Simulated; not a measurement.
# How long does CCSDT(Q) take for GaAlHCl?

GaAlHCl has 4 atoms, and is taken here as neutral and with spin multiplicity 1. A run at the CCSDT(Q)/cc-pVDZ level (68 basis functions) finished in 21 s, on 1 thread of an Intel Xeon at 2.6 GHz. Every run below took under a minute.

Neighbour distances: Ga–Al 2.52 Å, Al–Cl 2.11 Å, Al–H 1.58 Å. Single points, computed with an electronic-structure code. Settings: cc-pVDZ (68 functions). Each one ran with 1 thread of an Intel Xeon at 2.6 GHz.

| Method | Energy (hartree) | Correlation energy (hartree) | Wall time | Notes |
| --- | --- | --- | --- | --- |
| LDA | −2622.49447 | – | 2.7 s | unrestricted |
| PBE | −2627.46051 | – | 8.0 s | unrestricted |
| r²SCAN | −2628.00688 | – | 42 s | unrestricted |
| HF | −2625.26583 | – | 9.0 s | unrestricted |
| B3LYP | −2628.17026 | – | 12 s | unrestricted |
| PBE0 | −2627.56291 | – | 9.5 s | unrestricted |
| ωB97M-V | −2627.94266 | – | 24 s | unrestricted |
| B2PLYP | −2627.39760 | – | 11 s | 24 frozen orbitals; unrestricted |
| RPA@PBE | −2625.64992 | −0.42220 | 13 s | 24 frozen orbitals; unrestricted |
| CCSD(T) | −2625.53468 | −0.26885 | 34 s | 24 frozen orbitals; unrestricted |
| CCSDT(Q) | −2625.53694 | −0.27898 | 21 s | 24 frozen orbitals |

No ratio to PBE is drawn for the higher levels, because of different settings or searches for a lower state. ⟨S²⟩ of the unrestricted determinant reaches 0.69, against 0.00 for a pure spin state. The T1 diagnostic reaches 0.087, so coupled cluster is less dependable here than usual.

The CCSDT(Q) run was launched with `dft run in.yaml --threads 1 --pin off --events-out ev --progress --plain --max-ram 2393MiB`.

Each time is the wall time of a single run on a host shared with other jobs, which makes it rough. The times of the program are those of a development build of December 2026. Unless noted, its times include a search for a lower state from other starts. Results belong to these settings; their convergence is not shown here.
